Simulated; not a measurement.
# Al2F: results and run times by method

Al2F has 3 atoms, and is taken here as neutral and with spin multiplicity 4, which need not be its ground state. A run at the CCSDT(Q)/cc-pVTZ level (98 basis functions) finished in 17 s, on one NVIDIA H100 GPU and 2 threads of an AMD EPYC 7R13 (Zen 3). Every run below took under a minute.

Neighbour distances: Al–Al 2.34 Å, Al–F 1.65 Å. Single points, computed with an electronic-structure code.

| Method | Basis | Energy (hartree) | Correlation energy (hartree) | Wall time | Hardware | Notes |
| --- | --- | --- | --- | --- | --- | --- |
| PBE | cc-pVTZ (98 functions) | −584.36529 | – | 1.4 s | 1 × NVIDIA H100 + 2 threads, AMD EPYC 7R13 (Zen 3) | unrestricted |
| revPBE | cc-pVTZ (98 functions) | −584.59313 | – | 1.2 s | 1 × NVIDIA H100 + 2 threads, AMD EPYC 7R13 (Zen 3) | unrestricted |
| r²SCAN | cc-pVTZ (98 functions) | −584.64109 | – | 1.4 s | 1 × NVIDIA H100 + 2 threads, AMD EPYC 7R13 (Zen 3) | unrestricted |
| HF | cc-pVTZ (98 functions) | −583.33254 | – | 1.9 s | 1 thread, AMD EPYC 7R13 (Zen 3) | unrestricted |
| B3LYP | cc-pVTZ (98 functions) | −584.76098 | – | 1.1 s | 1 × NVIDIA H100 + 2 threads, AMD EPYC 7R13 (Zen 3) | unrestricted |
| PBE0 | cc-pVTZ (98 functions) | −584.40800 | – | 1.3 s | 1 × NVIDIA H100 + 2 threads, AMD EPYC 7R13 (Zen 3) | unrestricted |
| ωB97M-V | cc-pVTZ (98 functions) | −584.66287 | – | 1.8 s | 1 × NVIDIA H100 + 2 threads, AMD EPYC 7R13 (Zen 3) | unrestricted |
| B2PLYP | cc-pVTZ (98 functions) | −584.43996 | – | 1.3 s | 1 × NVIDIA H100 + 2 threads, AMD EPYC 7R13 (Zen 3) | 11 frozen orbitals; unrestricted |
| RPA@PBE | cc-pVTZ (98 functions) | −583.88206 | −0.58330 | 1.4 s | 1 × NVIDIA H100 + 2 threads, AMD EPYC 7R13 (Zen 3) | 11 frozen orbitals; unrestricted |
| MRCISD+Q(3,6) | 6-31G (35 functions) | −583.37355 | – | 4.9 s | 1 thread, Intel Xeon at 2.5 GHz | frozen core; restricted open-shell |
| CCSD(T) | cc-pVTZ (98 functions) | −583.70795 | −0.37540 | 3.7 s | 1 × NVIDIA H100 + 2 threads, AMD EPYC 7R13 (Zen 3) | 11 frozen orbitals; unrestricted |
| CCSD(T) | def2-QZVPP (197 functions) | −583.75532 | −0.40405 | 23 s | 4 threads, Arm Neoverse V2 | 11 frozen orbitals; unrestricted |
| CCSDT(Q) | cc-pVTZ (98 functions) | −583.70998 | −0.37743 | 17 s | 1 × NVIDIA H100 + 2 threads, AMD EPYC 7R13 (Zen 3) | 11 frozen orbitals; unrestricted |

No ratio to PBE/cc-pVTZ is drawn for the higher levels, because of different hardware or settings or searches for a lower state. CCSDT(Q)/cc-pVTZ lies 2.03 millihartree below CCSD(T)/cc-pVTZ.

Another geometry was used too. Neighbour distances: Al–Al 2.35 Å, Al–F 1.69 Å. The geometry need not be a minimum. Single points, computed with an electronic-structure code. Settings: cc-pVDZ (50 functions). Each run used 1 thread of an Intel Xeon at 2.5 GHz.

| Method | Energy (hartree) | Correlation energy (hartree) | Wall time | Notes |
| --- | --- | --- | --- | --- |
| PBE | −584.30853 | – | 2.9 s | unrestricted |
| MP2 | −583.55414 | −0.27982 | 6.0 s | no frozen orbitals; restricted open-shell; also forces |

No ratio is drawn from the two times, since the runs differ in settings. A busy host probably lengthened the run of MP2.

The CCSDT(Q)/cc-pVTZ run was launched with `dft run in.yaml --threads 2 --pin off --events-out ev --progress --plain --max-ram 15360MiB --backend cuda --devices 0, --max-vram 18GiB`.

Each time is the wall time of a single run on a shared host, where other jobs can slow it. Other jobs may have used the GPU too. The program was a development build of December 2026, and later builds may differ in speed. Unless noted, its times include a search for a lower state from other starts. The results hold for the settings shown, and need not be converged.
